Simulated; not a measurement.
# The cost of calculations on C7H4ClN

C7H4ClN (SMILES C#Cc1ccnc(Cl)c1) has 13 atoms, and is taken here as neutral and with spin multiplicity 1. A run at the CCSD(T)/def2-SVP level (150 basis functions) took 48 s, on 2 threads of an Intel Xeon Platinum 8375C (Ice Lake).

Neighbour distances: C–Cl 1.75 Å, C–N 1.32 to 1.34 Å, C–C 1.21 to 1.43 Å, C–H 1.07 to 1.10 Å. Single points, computed with an electronic-structure code. Each one ran with 2 threads of an Intel Xeon Platinum 8375C (Ice Lake).
- MP2 (def2-TZVPP, 346 functions; 13 frozen orbitals): 20 s; energy −782.86786 hartree, correlation energy −1.45781 hartree
- CCSD(T) (def2-SVP, 150 functions; 13 frozen orbitals): 48 s; energy −782.17160 hartree, correlation energy −1.27801 hartree

No cost ratio is given, since the runs differ in settings.

Another geometry was used too. Neighbour distances: C–Cl 1.72 Å, C–N 1.32 Å, C–C 1.20 to 1.42 Å, C–H 1.05 to 1.08 Å. Single point, computed with an electronic-structure code. Settings: def2-SVP (150 functions); no search from other starts. r²SCAN-D4 took 2.8 s on 2 threads of an Intel Xeon Platinum 8375C (Ice Lake). Result: energy −783.43323 hartree, HOMO–LUMO gap 4.23 eV.

The CCSD(T)/def2-SVP run was launched with `dft run input.yaml --threads 2 --pin off --max-ram 5220MiB --events-out events.jsonl --progress --plain --runs-dir runs`.

Times are wall-clock times, each measured once on a shared host, where other jobs can slow it. The program was a development build of December 2026, and later builds may differ in speed. Unless noted, its times include a search for a lower state from other starts. Results belong to these settings; their convergence is not shown here.
